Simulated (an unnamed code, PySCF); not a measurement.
Timings for GeSi2NH9: CCSD(T) and more

GeSi2NH9 (SMILES N[SiH2][SiH2][GeH3]) has 13 atoms, and is taken here as neutral and with spin multiplicity 1. A run at the CCSD(T)/def2-SVP level (127 basis functions) needed 18 s in the unnamed code, on 2 threads of an Intel Xeon at 2.7 GHz.

Neighbour distances include: Ge–Si 2.38 Å, Si–Si 2.35 Å, Si–N 1.74 Å, Ge–H 1.54 Å. NMR calculations, run with PySCF 2.14.0 (with in-house routines). Settings: pcSseg-1 (151 functions); density fitting.

Method  Mean H shielding (ppm)  HOMO–LUMO gap (eV)
BLYP    28.28                   4.93
PBE     28.05                   4.91
B3LYP   28.36                   6.65
PBE0    28.19                   7.06

Another geometry was used too. Neighbour distances include: Ge–Si 2.40 Å, Si–Si 2.36 Å, Si–N 1.74 Å, Ge–H 1.54 to 1.55 Å. Single points, computed with the unnamed code. Each one ran with 2 threads of an Intel Xeon at 2.7 GHz.

Method   Basis                       Energy (hartree)  Correlation energy (hartree)  Wall time  Notes
MP2      def2-TZVPP (289 functions)  −2713.72404       −0.73454                      11 s       20 frozen orbitals
CCSD(T)  def2-SVP (127 functions)    −2713.13796       −0.68999                      18 s       20 frozen orbitals

No ratio is drawn from the two times, since the runs differ in settings.

Another geometry was used too. Neighbour distances include: Ge–Si 2.34 Å, Si–Si 2.31 Å, Si–N 1.72 Å, Ge–H 1.50 Å. Single point, run with the unnamed code. Settings: def2-SVP (127 functions); no search from other starts. r²SCAN-D4 took 2.8 s on 2 threads of an Intel Xeon at 2.7 GHz. Result: energy −2715.58111 hartree.

The CCSD(T)/def2-SVP run was launched with:
    dft run input.yaml --threads 2 --pin off --max-ram 4350MiB --events-out events.jsonl --progress --plain --runs-dir runs

Each time is the wall time of a single run on a host shared with other jobs, which makes it rough. The times of the unnamed code are those of a development build of December 2026. Unless noted, its times include a search for a lower state from other starts. The results hold for the settings shown, and need not be converged.
